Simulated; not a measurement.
# What PBE and r²SCAN cost for Cd2SO

The system is a crystal of composition Cd2SO. A run at the r²SCAN level (16 atoms, 6×6×6 k mesh) took 2.9 min, on 1 thread of an AMD EPYC 9R45 (Zen 5). Every run below took under five minutes.

Cell: 16 atoms, space group Pna2_1, edges of 6.796, 7.797 and 6.315 Å, angles of 90°, 20.91 Å³ per atom. Single points, computed with an electronic-structure code. Settings: a 6×6×6 k mesh; no spin polarisation. Each one ran with 1 thread of an AMD EPYC 9R45 (Zen 5).

| Method | Basis | Gap (eV) | Pressure (GPa) | Largest force (eV/Å) | Wall time | Notes |
| --- | --- | --- | --- | --- | --- | --- |
| PBE | PAW, 420 eV | 0.48 | – | – | 2.1 min | started from an earlier run; also analysis of states |
| r²SCAN | PAW, 500 eV | 0.88 | −2.4 | 0.128 | 2.9 min | also forces and stress |

No cost ratio is given, since the runs differ in settings.

The r²SCAN run was launched with `dft run input.yaml --threads 1 --pin off --max-ram 2560MiB --backend cpu --events-out ev --progress --plain --runs-dir out`.

Times are wall-clock times, each measured once on a shared host, where other jobs can slow it. The program was a development build of December 2026, and later builds may differ in speed. Gaps are read on the k mesh, which can miss the band edges. The results hold for the settings shown, and need not be converged.
